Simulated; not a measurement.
# How long does G₀W₀@PBE take for GaAlP2?

The system is a crystal of composition GaAlP2. A run at the G₀W₀@PBE level (4 atoms, 4×4×4 k mesh) took 21 min, on 2 threads of an Arm Neoverse V1.

Cell: 4 atoms, space group R3m, edges of 6.694 Å, angles of 33.6°, 20.41 Å³ per atom. Single points, computed with an electronic-structure code. Settings: no spin polarisation.

| Method | Basis | k mesh | Gap (eV) | Pressure (GPa) | Largest force (eV/Å) | Wall time | Hardware | Notes |
| --- | --- | --- | --- | --- | --- | --- | --- | --- |
| PBE | PAW, 420 eV | 8×8×8 | 1.59 | 1.9 | 0.060 | 5.9 s | 2 threads, Arm Neoverse V2 | also forces, stress and bands on a path |
| r²SCAN | PAW, 500 eV | 6×6×6 | 1.89 | 0.0 | 0.003 | 6.3 s | 2 threads, Arm Neoverse V2 | also forces and stress |
| HSE06 | PAW, 420 eV | 4×4×4 | 2.27 | 0.5 | 0.049 | 36 s | 4 threads, Arm Neoverse V2 | also forces, stress and bands on a path |
| PBE0 | PAW, 420 eV | 6×6×6 | 2.92 | 0.1 | 0.029 | 8.5 min | 2 threads, Arm Neoverse N1 | also forces, stress and bands on a path |
| G₀W₀@HSE06 | PAW, 420 eV | 4×4×4 | 2.51 | – | – | 8.5 min | 2 threads, Arm Neoverse V1 | 307 empty bands; screening to 140 eV; contour deformation |
| G₀W₀@LDA | PAW, 420 eV | 4×4×4 | 2.14 | – | – | 5.0 min | 2 threads, Arm Neoverse V1 | 307 empty bands; screening to 140 eV; contour deformation |
| G₀W₀@PBE | PAW, 420 eV | 4×4×4 | 2.24 | – | – | 21 min | 2 threads, Arm Neoverse V1 | 564 empty bands; screening to 210 eV; contour deformation |
| G₀W₀@PBE | PAW, 420 eV | 4×4×4 | 2.26 | – | – | 49 s | 1 × NVIDIA H100 + 2 threads, AMD EPYC 7R13 (Zen 3) | 868 empty bands; screening to 260 eV; contour deformation |

No ratio to PBE is drawn for the higher levels, since the runs differ in hardware or settings. The 2.51 eV of G₀W₀@HSE06 is a quasiparticle gap; its starting point has 2.27 eV.

Starting cell: 8 atoms, space group R3m, edges of 12.913 Å, angles of 17.3°, 20.88 Å³ per atom. Relaxation of cell and atoms, run with an electronic-structure code. Settings: plane waves to 500 eV with PAW; an 8×8×8 k mesh; no spin polarisation. r²SCAN took 74 s on 4 threads of an Arm Neoverse V2. Result: relaxed volume 20.41 Å³/atom, gap 1.83 eV.

The G₀W₀@PBE (CPU) run was launched with `dft run input.yaml --threads 2 --pin off --max-ram 3686MiB --backend cpu --events-out ev --progress --plain --runs-dir out`.

Times are wall-clock times, each measured once on a host shared with other jobs, which makes it rough. Other jobs may have used the GPU too. The program was a development build of December 2026, and later builds may differ in speed. Gaps are read on the k mesh, which can miss the band edges. Results belong to these settings; their convergence is not shown here.
